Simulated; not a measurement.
# GaBSiH3OF: results and run times by method

GaBSiH3OF has 8 atoms, and is taken here as neutral and with spin multiplicity 1. A run at the r²SCAN-D4/def2-SVP level (107 basis functions) took 1.1 s, on 2 threads of an Intel Xeon 6975P-C (Granite Rapids). Every run below took under ten seconds.

Neighbour distances include: Ga–Si 2.71 Å, Ga–F 1.88 Å, Si–O 1.66 Å, B–O 1.32 Å. Single points, run with an electronic-structure code. Hardware for each run: 2 threads of an Intel Xeon 6975P-C (Granite Rapids).

| Method | Basis | Energy (hartree) | HOMO–LUMO gap (eV) | Wall time | Notes |
| --- | --- | --- | --- | --- | --- |
| r²SCAN-D4 | def2-SVP (107 functions) | −2415.49047 | 2.53 | 1.1 s | no search from other starts |
| HF | STO-3G (45 functions) | −2384.43575 | – | 0.68 s |  |

No cost ratio is given, since the runs differ in settings.

The r²SCAN-D4/def2-SVP run was launched with `dft run input.yaml --threads 2 --pin off --max-ram 4350MiB --events-out events.jsonl --progress --plain --runs-dir runs`.

Times are wall-clock times, each measured once on a host shared with other jobs, which makes it rough. The times of the program are those of a development build of December 2026. Unless noted, its times include a search for a lower state from other starts. Results belong to these settings; their convergence is not shown here.
